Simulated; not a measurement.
# AlH2F2 at 2 levels of theory: results, times and hardware

AlH2F2 has 5 atoms, and is taken here as neutral and with spin multiplicity 2. A geometry optimisation at the r²SCAN-D4/6-31G* level (53 basis functions) needed 35 s, on 1 thread of an Arm Neoverse V1. Every run below took under a minute.

Neighbour distances at the start: Al–F 1.65 to 1.67 Å, Al–H 1.57 Å. No bond of normal length joins AlHF2 and H, which come within 2.12 Å. Geometry optimisation, computed with an electronic-structure code. Settings: 6-31G* (53 functions); unrestricted. r²SCAN-D4 took 35 s on 1 thread of an Arm Neoverse V1. Result: energy −443.22237 hartree, dipole 1.19 D.

Neighbour distances at the start: Al–F 1.67 Å, Al–H 1.57 Å. No bond of normal length joins AlHF2 and H, which come within 1.86 Å. Geometry optimisation, run with an electronic-structure code. Settings: def2-SVP (56 functions); unrestricted. PBE took 18 s on 1 thread of an Arm Neoverse V2. Result: energy −442.78329 hartree, dipole 1.29 D.

The r²SCAN-D4/6-31G* run was launched with `dft run input.yaml --threads 1 --pin off --max-ram 2048MiB --backend cpu --events-out ev --progress --plain --runs-dir out`.

Each time is the wall time of a single run on a host shared with other jobs, which makes it rough. The program was a development build of December 2026, and later builds may differ in speed. Unless noted, its times include a search for a lower state from other starts. The results hold for the settings shown, and need not be converged.
